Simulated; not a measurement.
# How long does r²SCAN take for SnSiH2OCl?

SnSiH2OCl has 6 atoms, and is taken here as neutral and with spin multiplicity 2. A run at the r²SCAN-D4/def2-SVP level (86 basis functions) finished in 2.8 s, on 2 threads of an Intel Xeon Platinum 8259CL (Cascade Lake). Every run below took under ten seconds.

Neighbour distances include: Sn–Cl 2.53 Å, Sn–O 2.33 Å, Si–Cl 2.37 Å, Si–O 1.55 Å. Single points, computed with an electronic-structure code. Settings: unrestricted. Each run used 2 threads of an Intel Xeon Platinum 8259CL (Cascade Lake).

| Method | Basis | Energy (hartree) | Wall time | Notes |
| --- | --- | --- | --- | --- |
| r²SCAN-D4 | def2-SVP (86 functions) | −1040.14347 | 2.8 s | no search from other starts; core potential |
| HF | STO-3G (52 functions) | −6778.46619 | 2.1 s |  |

No ratio is drawn from the two times, since the runs differ in settings.

The r²SCAN-D4/def2-SVP run was launched with `dft run input.yaml --threads 2 --pin off --max-ram 4350MiB --events-out events.jsonl --progress --plain --runs-dir runs`.

Each time is the wall time of a single run on a host shared with other jobs, which makes it rough. The times of the program are those of a development build of December 2026. Unless noted, its times include a search for a lower state from other starts. The results hold for the settings shown, and need not be converged.
